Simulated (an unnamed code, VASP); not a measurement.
# BaTa2As4: results and run times by method

The system is a crystal of composition BaTa2As4. A relaxation of cell and atoms at the r²SCAN+rVV10 level (7 atoms, 6×6×6 k mesh) needed 98 min in VASP, with 1 MPI rank on an Intel Xeon (Emerald Rapids).

Starting cell: 7 atoms, space group I422, edges of 6.491 Å, angles of 104.1°, 104.1° and 120.8°, 29.19 Å³ per atom. Relaxation of cell and atoms, computed with VASP 6.6.1. Settings: plane waves to 550 eV with PAW (As, Ba_sv, Ta_pv); a 6×6×6 k mesh; no spin polarisation. r²SCAN+rVV10 took 98 min with 1 MPI rank on an Intel Xeon (Emerald Rapids). Result: relaxed volume 31.14 Å³/atom, no gap.

The time of r²SCAN+rVV10 includes a first relaxation with PBE, which took 18 min.

Starting cell: 7 atoms, space group I422, edges of 6.195 Å, angles of 104°, 104° and 121.1°, 25.34 Å³ per atom. Relaxation of cell and atoms, computed with the unnamed code. Further output: fields on a grid. Settings: plane waves to 420 eV with PAW; a 4×4×4 k mesh; no spin polarisation. PBEsol result: relaxed volume 29.19 Å³/atom, no gap.

Each step of the r²SCAN+rVV10 run was launched with `mpirun -np 1 vasp_std > vasp.out`.

Each time is the wall time of a single run on a shared host, where other jobs can slow it. The unnamed code was a development build of December 2026. Results belong to these settings; their convergence is not shown here.
